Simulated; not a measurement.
# CH6AlOSn: results and run times by method

CH6AlOSn (SMILES [CH3][Al]1[OH+][SnH2]1) has 10 atoms, and is taken here with a charge of +1 and with spin multiplicity 1. A run at the CCSD(T)/def2-SVP level (102 basis functions) finished in 15 s, on 2 threads of an Intel Xeon at 2.5 GHz (Skylake/Cascade Lake).

Neighbour distances include: Al–Sn 2.60 Å, Sn–O 2.34 Å, Al–O 1.76 Å, Al–C 1.91 Å. Single points, run with an electronic-structure code. Settings: core potential. Each one ran with 2 threads of an Intel Xeon at 2.5 GHz (Skylake/Cascade Lake).
- PBE0 (def2-TZVPD, 230 functions; also forces): 16 s; energy −573.27997 hartree, HOMO–LUMO gap 5.30 eV
- MP2 (def2-TZVPP, 238 functions; 11 frozen orbitals): 11 s; energy −572.17094 hartree, correlation energy −0.80278 hartree
- CCSD(T) (def2-SVP, 102 functions; 11 frozen orbitals): 15 s; energy −571.68519 hartree, correlation energy −0.55019 hartree

No ratio to PBE0/def2-TZVPD is drawn for MP2/def2-TZVPP or CCSD(T)/def2-SVP, since the runs differ in settings.

The CCSD(T)/def2-SVP run was launched with `dft run input.yaml --threads 2 --pin off --max-ram 4350MiB --events-out events.jsonl --progress --plain --runs-dir runs`.

Times are wall-clock times, each measured once on a shared host, where other jobs can slow it. The program was a development build of December 2026, and later builds may differ in speed. Unless noted, its times include a search for a lower state from other starts. Results belong to these settings; their convergence is not shown here.
